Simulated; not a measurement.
# Mg2GeN3: results and run times by method

The system is a crystal of composition Mg2GeN3. A run at the r²SCAN level (6 atoms, 12×12×4 k mesh) needed 15 s, on 1 thread of an Intel Xeon Platinum 8375C (Ice Lake). Every run below took under five minutes.

Cell: 6 atoms, space group P-3m1, edges of 3.003, 3.003 and 7.729 Å, angles of 90°, 90° and 120°, 10.06 Å³ per atom. Single points with forces and stress, run with an electronic-structure code. Settings: a 12×12×4 k mesh; no spin polarisation. Each run used 1 thread of an Intel Xeon Platinum 8375C (Ice Lake).

| Method | Basis | Gap (eV) | Pressure (GPa) | Largest force (eV/Å) | Wall time | Notes |
| --- | --- | --- | --- | --- | --- | --- |
| PBE | PAW, 420 eV | none | 0.0 | 0.005 | 63 s | also bands on a path, DOS, Bader charges, populations and fields on a grid |
| r²SCAN | PAW, 500 eV | none | −5.6 | 0.235 | 15 s |  |

No ratio is drawn from the two times, since the runs differ in settings.

The r²SCAN run was launched with `dft run input.yaml --threads 1 --pin off --max-ram 2560MiB --backend cpu --events-out ev --progress --plain --runs-dir out`.

Each time is the wall time of a single run on a host shared with other jobs, which makes it rough. The times of the program are those of a development build of December 2026. Results belong to these settings; their convergence is not shown here.
